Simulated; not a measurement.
# The cost of calculations on C4H9NSe

C4H9NSe (SMILES C=NCC[Se]C) has 15 atoms, and is taken here as neutral and with spin multiplicity 1. A run at the r²SCAN-D4/def2-SVP level (147 basis functions) needed 2.0 s, on 4 threads of an Arm Neoverse V1. Every run below took under ten seconds.

Neighbour distances: C–Se 1.95 to 1.96 Å, C–N 1.25 to 1.43 Å, C–C 1.52 Å, C–H 1.08 to 1.10 Å. Single points, run with an electronic-structure code. Hardware for each run: 4 threads of an Arm Neoverse V1.
- r²SCAN-D4 (def2-SVP, 147 functions; no search from other starts): 2.0 s; energy −2613.52417 hartree
- HF (STO-3G, 52 functions): 0.24 s; energy −2582.12019 hartree

No ratio is drawn from the two times, since the runs differ in settings.

The r²SCAN-D4/def2-SVP run was launched with `dft run input.yaml --threads 4 --pin off --max-ram 7830MiB --events-out events.jsonl --progress --plain --runs-dir runs`.

Each time is the wall time of a single run on a host shared with other jobs, which makes it rough. The program was a development build of December 2026, and later builds may differ in speed. Unless noted, its times include a search for a lower state from other starts. The results hold for the settings shown, and need not be converged.
